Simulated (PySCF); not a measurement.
# Timings for C5H14P2S: B97-2 and PBE0

C5H14P2S (SMILES CCCP(P)(=S)CC) has 22 atoms, and is taken here as neutral and with spin multiplicity 1. An NMR calculation at the PBE0/pcSseg-1 level (227 basis functions) finished in 61 s in PySCF, on 1 thread of an Intel Xeon Platinum 8259CL (Cascade Lake). Every run below took under five minutes.

Neighbour distances include: P–S 1.95 Å, P–P 2.23 Å, C–P 1.84 Å, C–C 1.52 Å. NMR calculations, run with PySCF 2.14.0 (with in-house routines). Settings: pcSseg-1 (227 functions); density fitting. Each one ran with 1 thread of an Intel Xeon Platinum 8259CL (Cascade Lake).
- B97-2: 63 s; mean C shielding 159.2 ppm, mean H shielding 29.82 ppm, HOMO–LUMO gap 5.57 eV
- PBE0 (continuum solvent, dichloromethane): 61 s; mean C shielding 160.7 ppm, mean H shielding 29.62 ppm, HOMO–LUMO gap 6.19 eV

No cost ratio is given, since the runs differ in settings.

Times are wall-clock times, each measured once on a host shared with other jobs, which makes it rough. The results hold for the settings shown, and need not be converged.
